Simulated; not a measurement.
# Timings for C8H15BrN2: PBE and PBE0

C8H15BrN2 has 26 atoms, and is taken here with a charge of −1 and with spin multiplicity 2. A run at the PBE0-D4/def2-TZVP level (448 basis functions) finished in 51 s, on 4 threads of an Arm Neoverse V2.

Neighbour distances: C–N 1.37 to 1.46 Å, C–C 1.37 to 1.53 Å, C–H 1.09 to 1.11 Å. No bond of normal length joins C8H15N2 and Br, which come within 2.60 Å. Single points, run with an electronic-structure code. Settings: def2-TZVP (448 functions); unrestricted; no search from other starts. Each one ran with 4 threads of an Arm Neoverse V2.

| Method | Energy (hartree) | Wall time | Notes |
| --- | --- | --- | --- |
| PBE-D4 | −2996.74745 | 23 s | started from an earlier run |
| PBE0-D4 | −2996.87764 | 51 s |  |

No cost ratio is given, since the runs differ in settings. The highest filled level lies above zero in at least one run, where the extra charge is then held only by the finite basis.

The PBE0-D4 run was launched with `dft run in.yaml --threads 4 --pin off --events-out ev --progress --plain --max-ram 6963MiB`.

Each time is the wall time of a single run on a host shared with other jobs, which makes it rough. The program was a development build of December 2026, and later builds may differ in speed. Results belong to these settings; their convergence is not shown here.
